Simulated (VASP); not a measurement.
# How long does r²SCAN take for CaH?

The system is a crystal of composition CaH. A run at the r²SCAN level (4 atoms, 14×14×10 k mesh) finished in 43 min in VASP, with 1 MPI rank on an Intel Xeon (Emerald Rapids).

Cell: 4 atoms, space group P6_3/mmc, edges of 4.109, 4.109 and 4.941 Å, angles of 90°, 90° and 119.9°, 18.07 Å³ per atom. Single points with forces and stress, run with VASP 6.6.1. Settings: a 14×14×10 k mesh; no spin polarisation.

| Method | Basis | Gap (eV) | Pressure (GPa) | Wall time | Hardware | Notes |
| --- | --- | --- | --- | --- | --- | --- |
| PBE | PAW (Ca_sv, H), 500 eV | none | 0.0 | 3.1 min | 1 MPI rank, Intel Xeon | also fields on a grid |
| r²SCAN | PAW (Ca_sv, H), 550 eV | none | −0.2 | 43 min | 1 MPI rank, Intel Xeon (Emerald Rapids) | symmetry off |

No ratio is drawn from the two times, since the runs differ in hardware and settings. The time of r²SCAN includes a first step with PBE, which took 10 min.

Each step of the r²SCAN run was launched with `mpirun -np 1 vasp_std > vasp.out`.

Times are wall-clock times, each measured once on a host shared with other jobs, which makes it rough. The results hold for the settings shown, and need not be converged.
